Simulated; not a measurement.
# Timings for GeH3O: PBE, CCSDTQ and more

GeH3O has 5 atoms, and is taken here with a charge of +1 and with spin multiplicity 3, which need not be its ground state. A run at the CCSDTQ/STO-3G level (26 basis functions) needed 12 s, on 1 thread of an Arm Neoverse V2. Every run below took under a minute.

Neighbour distances: Ge–O 1.79 Å, Ge–H 1.55 to 1.56 Å, O–H 0.96 Å. Single points, run with an electronic-structure code. Settings: unrestricted. Each run used 1 thread of an Arm Neoverse V2.

| Method | Basis | Energy (hartree) | Correlation energy (hartree) | Wall time | Notes |
| --- | --- | --- | --- | --- | --- |
| BLYP | cc-pVDZ (56 functions) | −2153.60406 | – | 2.0 s |  |
| PBE | cc-pVDZ (56 functions) | −2153.16138 | – | 2.1 s |  |
| r²SCAN | cc-pVDZ (56 functions) | −2153.50853 | – | 6.0 s | also forces |
| HF | cc-pVDZ (56 functions) | −2151.55497 | – | 2.3 s |  |
| B3LYP | cc-pVDZ (56 functions) | −2153.59990 | – | 2.6 s |  |
| PBE0 | cc-pVDZ (56 functions) | −2153.20706 | – | 3.3 s | also forces |
| ωB97X-V | cc-pVDZ (56 functions) | −2153.32169 | – | 13 s |  |
| B2PLYP | cc-pVDZ (56 functions) | −2153.05710 | – | 4.7 s | 15 frozen orbitals |
| RPA@PBE | cc-pVDZ (56 functions) | −2151.95035 | −0.47436 | 3.4 s | 15 frozen orbitals |
| CCSD(T) | 6-31G (44 functions) | −2151.35911 | −0.15705 | 1.8 s | 15 frozen orbitals; no search from other starts |
| CCSDTQ | STO-3G (26 functions) | −2127.12622 | −0.07167 | 12 s | 15 frozen orbitals |

No ratio to PBE/cc-pVDZ is drawn for the higher levels, because of different settings or searches for a lower state. The T1 diagnostic reaches 0.087, so coupled cluster is less dependable here than usual.

The CCSDTQ/STO-3G run was launched with `dft run in.yaml --threads 1 --pin off --events-out ev --progress --plain --max-ram 2393MiB`.

Each time is the wall time of a single run on a host shared with other jobs, which makes it rough. The program was a development build of December 2026, and later builds may differ in speed. Unless noted, its times include a search for a lower state from other starts. Results belong to these settings; their convergence is not shown here.
